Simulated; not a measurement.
# SiN2H2F: results and run times by method

SiN2H2F (SMILES F[SiH]1[N-]N1) has 6 atoms, and is taken here with a charge of −1 and with spin multiplicity 1. A run at the r²SCAN-D4/def2-SVPD level (103 basis functions) took 5.7 s, on 1 thread of an AMD EPYC (Zen 3). Every run below took under ten seconds.

Neighbour distances include: Si–F 1.67 Å, Si–N 1.64 to 1.74 Å, N–N 1.57 Å, Si–H 1.47 Å. Single points, computed with an electronic-structure code. Each run used 1 thread of an AMD EPYC (Zen 3).

| Method | Basis | Energy (hartree) | HOMO–LUMO gap (eV) | Wall time | Notes |
| --- | --- | --- | --- | --- | --- |
| r²SCAN-D4 | def2-SVPD (103 functions) | −499.67661 | 2.90 | 5.7 s | no search from other starts |
| HF | STO-3G (26 functions) | −492.01577 | – | 0.47 s |  |

No ratio is drawn from the two times, since the runs differ in settings. The highest filled level lies above zero in at least one run, where the extra charge is then held only by the finite basis.

The r²SCAN-D4/def2-SVPD run was launched with `dft run input.yaml --threads 1 --pin off --max-ram 2610MiB --events-out events.jsonl --progress --plain --runs-dir runs`.

Each time is the wall time of a single run on a shared host, where other jobs can slow it. The times of the program are those of a development build of December 2026. Unless noted, its times include a search for a lower state from other starts. Results belong to these settings; their convergence is not shown here.
